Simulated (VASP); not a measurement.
# What PBE and HSE06 cost for Hg2SeO

The system is a crystal of composition Hg2SeO. A run at the HSE06 level (4 atoms, 4×4×2 k mesh) finished in 37 min in VASP, with 1 MPI rank on an Intel Xeon.

Cell: 4 atoms, space group P-4m2, edges of 4.076, 4.076 and 5.511 Å, angles of 90°, 22.88 Å³ per atom. Single points with forces and stress, computed with VASP 6.6.1. Settings: plane waves to 520 eV with PAW (Hg, O, Se); no spin polarisation.
- PBE (6×6×6 mesh): 34 s with 1 MPI rank on an Intel Xeon 6975P-C (Granite Rapids); no gap, pressure 3.1 GPa, largest force 0.126 eV/Å
- r²SCAN (6×6×4 mesh): 2.0 min with 1 MPI rank on an Intel Xeon 6975P-C (Granite Rapids); no gap, pressure 0.6 GPa, largest force 0.049 eV/Å
- HSE06 (4×4×2 mesh; also fields on a grid): 37 min with 1 MPI rank on an Intel Xeon; gap 0.10 eV, pressure 0.3 GPa, largest force 0.126 eV/Å

No ratio to PBE is drawn for r²SCAN or HSE06, since the runs differ in hardware or settings. The times of r²SCAN and HSE06 include a first step with PBE, which took 29 s and 18 s.

Starting cell: 4 atoms, space group P-4m2, edges of 4.104, 4.104 and 5.676 Å, angles of 90°, 23.89 Å³ per atom. Relaxation of cell and atoms, run with VASP 6.6.1. Settings: plane waves to 660 eV with PAW (Hg, O, Se); a 6×6×4 k mesh; no spin polarisation. r²SCAN took 32 min with 1 MPI rank on an AMD EPYC (Zen 5). Result: relaxed volume 23.08 Å³/atom, no gap.

The time of r²SCAN includes a first relaxation with PBE, which took 2.7 min.

Each step of the HSE06 run was launched with `mpirun -np 1 vasp_std > vasp.out`.

Each time is the wall time of a single run on a host shared with other jobs, which makes it rough. Gaps are read on the k mesh, which can miss the band edges. The results hold for the settings shown, and need not be converged.
